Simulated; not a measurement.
# AlBSiH5F at 2 levels of theory: results, times and hardware

AlBSiH5F (SMILES [BH2][Al]([F])[SiH3]) has 9 atoms, and is taken here as neutral and with spin multiplicity 1. A run at the r²SCAN-D4/def2-SVP level (89 basis functions) finished in 1.2 s, on 1 thread of an Intel Xeon 6975P-C (Granite Rapids). Every run below took under ten seconds.

Neighbour distances include: Al–Si 2.43 Å, Al–F 1.67 Å, Al–B 2.08 Å, Si–H 1.48 Å. Single points, computed with an electronic-structure code. Each run used 1 thread of an Intel Xeon 6975P-C (Granite Rapids).
- r²SCAN-D4 (def2-SVP, 89 functions; no search from other starts): 1.2 s; energy −659.24225 hartree, HOMO–LUMO gap 3.36 eV
- HF (STO-3G, 33 functions): 0.14 s; energy −649.93996 hartree

No cost ratio is given, since the runs differ in settings.

The r²SCAN-D4/def2-SVP run was launched with `dft run input.yaml --threads 1 --pin off --max-ram 2610MiB --events-out events.jsonl --progress --plain --runs-dir runs`.

Times are wall-clock times, each measured once on a shared host, where other jobs can slow it. The times of the program are those of a development build of December 2026. Unless noted, its times include a search for a lower state from other starts. Results belong to these settings; their convergence is not shown here.
